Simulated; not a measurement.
How long does CCSD(T) take for B2SiH4?

B2SiH4 (SMILES B1B[SiH2]1) has 7 atoms, and is taken here as neutral and with spin multiplicity 1. A run at the CCSD(T)/def2-TZVPP level (160 basis functions) finished in 9.0 s, on 2 threads of an Arm Neoverse V2. Every run below took under ten seconds.

Neighbour distances: B–Si 2.02 to 2.03 Å, B–B 1.48 Å, Si–H 1.48 Å, B–H 1.18 Å. Single points, run with an electronic-structure code. Each run used 2 threads of an Arm Neoverse V2.

Method     Basis                       Energy (hartree)  Correlation energy (hartree)  HOMO–LUMO gap (eV)  Dipole (D)  Wall time  Notes
LDA        def2-TZVPP (160 functions)  −339.76048        –                             3.39                –           0.70 s
BLYP-D4    def2-TZVPP (160 functions)  −341.49456        –                             3.39                –           1.4 s
B97M-V     def2-TZVPP (160 functions)  −341.47084        –                             3.77                –           5.5 s
r²SCAN-D4  def2-TZVPP (160 functions)  −341.45573        –                             3.78                1.57        2.8 s      also forces
BHLYP-D4   def2-TZVPP (160 functions)  −341.48834        –                             6.67                –           1.5 s
HSE06-D4   def2-TZVPP (160 functions)  −341.31129        –                             4.33                –           1.6 s
PBE0-D4    def2-TZVPP (160 functions)  −341.32215        –                             5.10                –           1.6 s
PBE-QIDH   def2-TZVPP (160 functions)  −341.21787        –                             –                   –           2.2 s      7 frozen orbitals
MP2        def2-QZVPP (304 functions)  −340.90059        −0.35683                      –                   –           7.0 s      7 frozen orbitals
RPA@PBE    def2-TZVPP (160 functions)  −341.12724        −0.62698                      –                   –           2.1 s      7 frozen orbitals
CCSD(T)    def2-TZVPP (160 functions)  −340.92338        −0.39063                      –                   –           9.0 s      7 frozen orbitals

With matching settings and hardware, PBE-QIDH/def2-TZVPP took about 1.6 times as long as BLYP-D4/def2-TZVPP, RPA@PBE/def2-TZVPP about 1.6 times and CCSD(T)/def2-TZVPP about 6.7 times. No ratio to BLYP-D4/def2-TZVPP is drawn for r²SCAN-D4/def2-TZVPP or MP2/def2-QZVPP, since the runs differ in settings.

The CCSD(T)/def2-TZVPP run was launched with:
    dft run in.yaml --threads 2 --pin off --events-out ev --progress --plain --max-ram 4352MiB

Times are wall-clock times, each measured once on a shared host, where other jobs can slow it. The program was a development build of December 2026, and later builds may differ in speed. Unless noted, its times include a search for a lower state from other starts. Results belong to these settings; their convergence is not shown here.
